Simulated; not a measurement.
# Timings for C5H6N2S2: r²SCAN, CCSD(T) and more

C5H6N2S2 (SMILES CSC=Cc1ncns1) has 15 atoms, and is taken here as neutral and with spin multiplicity 1. A run at the CCSD(T)/def2-SVP level (164 basis functions) needed 17 s, on 4 threads of an AMD EPYC 9R45 (Zen 5).

Neighbour distances include: N–S 1.67 Å, C–S 1.75 to 1.82 Å, C–N 1.31 to 1.36 Å, C–C 1.35 to 1.45 Å. Single points, run with an electronic-structure code. Each run used 4 threads of an AMD EPYC 9R45 (Zen 5).
- MP2 (def2-TZVPP, 385 functions; 17 frozen orbitals): 6.0 s; energy −1098.44083 hartree, correlation energy −1.55330 hartree
- CCSD(T) (def2-SVP, 164 functions; 17 frozen orbitals): 17 s; energy −1097.62310 hartree, correlation energy −1.36424 hartree

No ratio is drawn from the two times, since the runs differ in settings.

Another geometry was used too. Neighbour distances include: N–S 1.63 Å, C–S 1.74 to 1.82 Å, C–N 1.31 to 1.33 Å, C–C 1.34 to 1.42 Å. Single point, computed with an electronic-structure code. Settings: def2-SVP (164 functions); no search from other starts. r²SCAN-D4 took 0.82 s on 4 threads of an AMD EPYC 9R45 (Zen 5). Result: energy −1099.30923 hartree.

The CCSD(T)/def2-SVP run was launched with `dft run input.yaml --threads 4 --pin off --max-ram 7830MiB --events-out events.jsonl --progress --plain --runs-dir runs`.

Times are wall-clock times, each measured once on a shared host, where other jobs can slow it. The program was a development build of December 2026, and later builds may differ in speed. Unless noted, its times include a search for a lower state from other starts. The results hold for the settings shown, and need not be converged.
